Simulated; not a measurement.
The cost of calculations on CH6BFN

CH6BFN (SMILES [NH3+]CBF) has 10 atoms, and is taken here with a charge of +1 and with spin multiplicity 1. A run at the r²SCAN-D4/def2-SVP level (86 basis functions) took 1.3 s, on 2 threads of an Arm Neoverse V1. Every run below took under ten seconds.

Neighbour distances include: B–F 1.29 Å, C–N 1.49 Å, B–C 1.60 Å, N–H 1.03 Å. Single points, run with an electronic-structure code. Each one ran with 2 threads of an Arm Neoverse V1.

Method     Basis                    Energy (hartree)  Wall time  Notes
r²SCAN-D4  def2-SVP (86 functions)  −220.66641        1.3 s      no search from other starts
HF         STO-3G (26 functions)    −216.93759        0.10 s

No ratio is drawn from the two times, since the runs differ in settings.

The r²SCAN-D4/def2-SVP run was launched with:
    dft run input.yaml --threads 2 --pin off --max-ram 4350MiB --events-out events.jsonl --progress --plain --runs-dir runs

Times are wall-clock times, each measured once on a host shared with other jobs, which makes it rough. The times of the program are those of a development build of December 2026. Unless noted, its times include a search for a lower state from other starts. Results belong to these settings; their convergence is not shown here.
